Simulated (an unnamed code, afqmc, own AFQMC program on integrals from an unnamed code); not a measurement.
# What PBE and full CI cost for CSi

CSi has 2 atoms, and is taken here as neutral and with spin multiplicity 1. A run at the full CI/cc-pVDZ level (32 basis functions) finished in 38 s in the unnamed code, on one NVIDIA H100 GPU and 2 threads of an AMD EPYC 7R13 (Zen 3).

Neighbour distances: Si–C 1.97 Å. The geometry need not be a minimum. Single points, computed with the unnamed code. Each one ran with 1 thread of an Arm Neoverse V2.

| Method | Basis | Energy (hartree) | Correlation energy (hartree) | Wall time | Notes |
| --- | --- | --- | --- | --- | --- |
| PBE | cc-pVDZ (32 functions) | −327.15131 | – | 8.0 s | unrestricted |
| r²SCAN | cc-pVDZ (32 functions) | −327.29581 | – | 22 s | unrestricted |
| HF | cc-pVDZ (32 functions) | −326.59292 | – | 1.1 s | unrestricted |
| B3LYP | cc-pVDZ (32 functions) | −327.36665 | – | 7.5 s | unrestricted |
| PBE0 | cc-pVDZ (32 functions) | −327.17151 | – | 7.0 s | unrestricted |
| ωB97M-V | cc-pVDZ (32 functions) | −327.31258 | – | 17 s | unrestricted |
| B2PLYP | cc-pVDZ (32 functions) | −327.18212 | – | 8.0 s | 6 frozen orbitals; unrestricted |
| MP2 | cc-pVDZ (32 functions) | −327.26944 | −0.11938 | 1.7 s | 6 frozen orbitals; unrestricted; scalar-relativistic |
| RPA@PBE | cc-pVDZ (32 functions) | −326.87923 | −0.33057 | 13 s | 6 frozen orbitals; unrestricted |
| FIC-NEVPT4(SD)(8,7) | 6-31G (22 functions) | −326.65081 | – | 2.2 s | frozen core |
| CCSD(T) | cc-pVDZ (32 functions) | −326.76486 | −0.22481 | 1.6 s | 6 frozen orbitals |
| CCSDT | cc-pVDZ (32 functions) | −326.76713 | −0.22706 | 6.0 s | 6 frozen orbitals; density fitting; also forces |
| CCSDT(Q) | cc-pVDZ (32 functions) | −326.76937 | −0.22931 | 3.2 s | 6 frozen orbitals |
| full CI | 6-31G (22 functions) | −326.65427 | – | 7.5 s | 6 frozen orbitals |

On like hardware and at like settings, CCSDT(Q)/cc-pVDZ took about 2.0 times as long as CCSD(T)/cc-pVDZ. No ratio to CCSD(T)/cc-pVDZ is drawn for CCSDT/cc-pVDZ or full CI/6-31G, since the runs differ in settings. ⟨S²⟩ of the unrestricted determinant reaches 1.80, against 0.00 for a pure spin state. CCSDT(Q)/cc-pVDZ lies 4.51 millihartree below CCSD(T)/cc-pVDZ.

Another geometry was used too. Neighbour distances: Si–C 1.64 Å. The geometry need not be a minimum. Single points, computed with afqmc (an in-house AFQMC program). Settings: 6-31G (22 functions); 8 correlated electrons; integrals made beforehand.

| Method | Energy (hartree) | Hardware | Notes |
| --- | --- | --- | --- |
| AFQMC/CISD | −326.66321 | 1 thread, Arm Neoverse V2 | phaseless, with the CISD trial state; statistical error 0.71 millihartree |
| AFQMC/CISD | −326.66334 | 1 × NVIDIA H100 + 2 threads, AMD EPYC 7R13 (Zen 3) | phaseless, with the CISD trial state; statistical error 0.17 millihartree |

Another geometry was used too. Neighbour distances: Si–C 1.71 Å. Single points, run with the unnamed code.

| Method | Basis | Energy (hartree) | Wall time | Hardware | Notes |
| --- | --- | --- | --- | --- | --- |
| PBE | cc-pVTZ (64 functions) | −327.18697 | 11 s | 1 thread, Arm Neoverse V2 | unrestricted |
| full CI | cc-pVDZ (32 functions) | −326.79067 | 38 s | 1 × NVIDIA H100 + 2 threads, AMD EPYC 7R13 (Zen 3) | 6 frozen orbitals |

No cost ratio is given, since the runs differ in hardware and settings. ⟨S²⟩ of the unrestricted determinant reaches 1.01, against 0.00 for a pure spin state.

The full CI/cc-pVDZ run was launched with `dft run in.yaml --threads 2 --pin off --events-out ev --progress --plain --max-ram 24576MiB --backend cuda --devices 0, --max-vram 18GiB`.

Each time is the wall time of a single run on a host shared with other jobs, which makes it rough. Other jobs may have used the GPU too. The times of the unnamed code are those of a development build of December 2026. Unless noted, its times include a search for a lower state from other starts. Results belong to these settings; their convergence is not shown here.
